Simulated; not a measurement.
# What HF and r²SCAN cost for C2H3CaP

C2H3CaP has 7 atoms, and is taken here as neutral and with spin multiplicity 1. A run at the r²SCAN-D4/def2-SVP level (85 basis functions) took 2.0 s, on 2 threads of an Arm Neoverse V1. Every run below took under ten seconds.

Neighbour distances include: Ca–P 2.61 Å, Ca–C 2.67 Å, C–P 1.62 Å, C–C 1.32 Å. Single points, run with an electronic-structure code. Each one ran with 2 threads of an Arm Neoverse V1.

| Method | Basis | Energy (hartree) | Wall time | Notes |
| --- | --- | --- | --- | --- |
| r²SCAN-D4 | def2-SVP (85 functions) | −1096.52521 | 2.0 s | no search from other starts |
| HF | STO-3G (35 functions) | −1083.26173 | 0.16 s |  |

No ratio is drawn from the two times, since the runs differ in settings.

The r²SCAN-D4/def2-SVP run was launched with `dft run input.yaml --threads 2 --pin off --max-ram 4350MiB --events-out events.jsonl --progress --plain --runs-dir runs`.

Each time is the wall time of a single run on a host shared with other jobs, which makes it rough. The program was a development build of December 2026, and later builds may differ in speed. Unless noted, its times include a search for a lower state from other starts. Results belong to these settings; their convergence is not shown here.
